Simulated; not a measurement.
# How long does CCSD(T) take for C2H4BF?

C2H4BF (SMILES C[CH][B+]F) has 8 atoms, and is taken here with a charge of +1 and with spin multiplicity 2. A run at the CCSD(T)/def2-SVP level (76 basis functions) took 27 s, on 1 thread of an AMD EPYC (Zen 3). Every run below took under a minute.

Neighbour distances: B–F 1.24 Å, C–C 1.48 Å, B–C 1.46 Å, C–H 1.10 to 1.11 Å. Single points, run with an electronic-structure code. Settings: unrestricted. Each run used 1 thread of an AMD EPYC (Zen 3).

| Method | Basis | Energy (hartree) | Correlation energy (hartree) | Wall time | Notes |
| --- | --- | --- | --- | --- | --- |
| PBE0 | def2-TZVPD (187 functions) | −202.84964 | – | 20 s | also forces |
| MP2 | def2-TZVPP (180 functions) | −202.62582 | −0.62491 | 11 s | 4 frozen orbitals |
| CCSD(T) | def2-SVP (76 functions) | −202.30746 | −0.54919 | 27 s | 4 frozen orbitals |

No ratio to PBE0/def2-TZVPD is drawn for MP2/def2-TZVPP or CCSD(T)/def2-SVP, since the runs differ in settings.

Another geometry was used too. Neighbour distances: B–F 1.24 Å, C–C 1.46 Å, B–C 1.44 Å, C–H 1.09 to 1.10 Å. Single point, run with an electronic-structure code. Settings: def2-SVP (76 functions); unrestricted; no search from other starts. r²SCAN-D4 took 6.0 s on 1 thread of an AMD EPYC (Zen 3). Result: energy −202.73228 hartree.

The CCSD(T)/def2-SVP run was launched with `dft run input.yaml --threads 1 --pin off --max-ram 2610MiB --events-out events.jsonl --progress --plain --runs-dir runs`.

Each time is the wall time of a single run on a shared host, where other jobs can slow it. The times of the program are those of a development build of December 2026. Unless noted, its times include a search for a lower state from other starts. The results hold for the settings shown, and need not be converged.
